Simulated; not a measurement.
# How long does CCSD(T) take for C3H8Cl3NZr?

C3H8Cl3NZr has 16 atoms, and is taken here as neutral and with spin multiplicity 1. A run at the CCSD(T)/def2-TZVPP level (418 basis functions) finished in 29 s, on one NVIDIA H100 GPU and 5 threads of an AMD EPYC 7R13 (Zen 3). Every run below took under a minute.

Neighbour distances include: Zr–Cl 2.34 to 2.35 Å, Zr–N 1.98 Å, Zr–C 2.85 Å, C–N 1.45 Å. Single points, run with an electronic-structure code. Settings: core potential. Hardware for each run: one NVIDIA H100 GPU and 5 threads of an AMD EPYC 7R13 (Zen 3).

| Method | Basis | Energy (hartree) | Correlation energy (hartree) | HOMO–LUMO gap (eV) | Dipole (D) | Wall time | Notes |
| --- | --- | --- | --- | --- | --- | --- | --- |
| LDA | def2-TZVPP (418 functions) | −1595.80452 | – | 3.30 | – | 12 s |  |
| BLYP-D4 | def2-TZVPP (418 functions) | −1601.84909 | – | 3.39 | – | 9.0 s |  |
| B97M-V | def2-TZVPP (418 functions) | −1601.59634 | – | 3.90 | – | 14 s |  |
| r²SCAN-D4 | def2-TZVPP (418 functions) | −1601.77972 | – | 3.77 | 3.89 | 11 s | also forces |
| HSE06-D4 | def2-TZVPP (418 functions) | −1601.24328 | – | 4.69 | – | 11 s |  |
| PBE0-D4 | def2-TZVPP (418 functions) | −1601.27848 | – | 5.47 | – | 9.5 s |  |
| ωB97X-V | def2-TZVPP (418 functions) | −1601.65409 | – | 9.96 | – | 14 s |  |
| PBE-QIDH | def2-TZVPP (418 functions) | −1600.93751 | – | – | – | 16 s | 19 frozen orbitals |
| MP2 | def2-QZVPP (759 functions) | −1600.00331 | −1.81488 | – | – | 17 s | 19 frozen orbitals |
| RPA@PBE | def2-TZVPP (418 functions) | −1600.69261 | −2.66270 | – | – | 6.0 s | 19 frozen orbitals |
| CCSD(T) | def2-TZVPP (418 functions) | −1599.94555 | −1.80747 | – | – | 29 s | 19 frozen orbitals |

No ratio to LDA/def2-TZVPP is drawn for the higher levels, because of different settings or a GPU on a shared host.

The CCSD(T)/def2-TZVPP run was launched with `dft run in.yaml --threads 5 --pin off --events-out ev --progress --plain --max-ram 66560MiB --backend cuda --devices 0, --max-vram 37GiB`.

Times are wall-clock times, each measured once on a host shared with other jobs, which makes it rough. Other jobs may have used the GPU too. The program was a development build of December 2026, and later builds may differ in speed. Unless noted, its times include a search for a lower state from other starts. The results hold for the settings shown, and need not be converged.
